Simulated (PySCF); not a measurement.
C7H13BF6SeSi at 2 levels of theory: results, times and hardware

C7H13BF6SeSi (SMILES FC(F)(F)[Se]C(F)(F)F.[SiH3]CB1CCCC1) has 29 atoms, and is taken here as neutral and with spin multiplicity 1. An NMR calculation at the PBE0/pcSseg-1 level (368 basis functions) took 7.5 min in PySCF, on 1 thread of an AMD EPYC 7R43 (Zen 3). Every run below took under ten minutes.

Neighbour distances include: C–Se 1.98 to 1.99 Å, Si–C 1.92 Å, C–F 1.33 Å, C–C 1.53 to 1.54 Å. No bond of normal length joins C5H13BSi and C2F6Se, which come within 2.83 Å. TDDFT calculation with polarisability, run with PySCF 2.14.0 (with in-house routines). Settings: STO-3G (110 functions); density fitting. mPW1PW91 (3 singlets and 4 triplets; Tamm–Dancoff) took 76 s on 1 thread of an AMD EPYC 7R43 (Zen 3). Result: lowest singlet excitation 6.37 eV, HOMO–LUMO gap 7.62 eV.

The geometry is the same as above. NMR calculation with field gradients, run with PySCF 2.14.0 (with in-house routines). Settings: pcSseg-1 (368 functions); density fitting. PBE0 took 7.5 min on 1 thread of an AMD EPYC 7R43 (Zen 3). Result: mean C shielding 125.7 ppm, mean H shielding 29.55 ppm, HOMO–LUMO gap 6.52 eV.

Each time is the wall time of a single run on a host shared with other jobs, which makes it rough. The results hold for the settings shown, and need not be converged.
